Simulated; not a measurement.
# What HF and r²SCAN cost for C2H7LiO2Sn

C2H7LiO2Sn has 13 atoms, and is taken here as neutral and with spin multiplicity 1. A run at the r²SCAN-D4/def2-SVP level (126 basis functions) finished in 6.3 s, on 2 threads of an Intel Xeon at 2.5 GHz (Skylake/Cascade Lake).

Neighbour distances include: Sn–O 2.03 to 2.09 Å, Li–Sn 2.92 Å, C–C 1.32 Å, Li–O 1.84 Å. No bond of normal length joins C2H4 and LiSnH3O2, which come within 2.75 Å. Single points, run with an electronic-structure code. Each one ran with 2 threads of an Intel Xeon at 2.5 GHz (Skylake/Cascade Lake).
- r²SCAN-D4 (def2-SVP, 126 functions; no search from other starts; core potential): 6.3 s; energy −452.43079 hartree
- HF (STO-3G, 59 functions): 2.6 s; energy −6197.12592 hartree

No ratio is drawn from the two times, since the runs differ in settings.

The r²SCAN-D4/def2-SVP run was launched with `dft run input.yaml --threads 2 --pin off --max-ram 4350MiB --events-out events.jsonl --progress --plain --runs-dir runs`.

Each time is the wall time of a single run on a shared host, where other jobs can slow it. The times of the program are those of a development build of December 2026. Unless noted, its times include a search for a lower state from other starts. The results hold for the settings shown, and need not be converged.
